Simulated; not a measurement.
# How long does B3LYP take for C4H11N?

C4H11N (SMILES CC(C)(C)N) has 16 atoms, and is taken here as neutral and with spin multiplicity 3, which need not be its ground state. A run at the B3LYP-D4/def2-TZVP level (221 basis functions) needed 3.7 s, on 4 threads of an Intel Xeon 6975P-C (Granite Rapids). Every run below took under ten seconds.

Neighbour distances: C–N 1.47 Å, C–C 1.53 to 1.54 Å, N–H 1.01 Å, C–H 1.09 Å. Single point with forces, run with an electronic-structure code. Settings: def2-TZVP (221 functions); unrestricted. B3LYP-D4 took 3.7 s on 4 threads of an Intel Xeon 6975P-C (Granite Rapids). Result: energy −213.68874 hartree, dipole 1.84 D.

Another geometry was used too. Neighbour distances: C–N 1.46 Å, C–C 1.53 to 1.54 Å, N–H 1.01 Å, C–H 1.09 Å. Single point, run with an electronic-structure code. Settings: def2-SVP (125 functions); unrestricted; no search from other starts. r²SCAN-D4 took 2.2 s on 2 threads of an Intel Xeon 6975P-C (Granite Rapids). Result: energy −213.28025 hartree.

The B3LYP-D4/def2-TZVP run was launched with `dft run input.yaml --threads 4 --pin off --max-ram 11264MiB --backend cpu --events-out ev --progress --plain --runs-dir out`.

Each time is the wall time of a single run on a host shared with other jobs, which makes it rough. The program was a development build of December 2026, and later builds may differ in speed. Unless noted, its times include a search for a lower state from other starts. The results hold for the settings shown, and need not be converged.
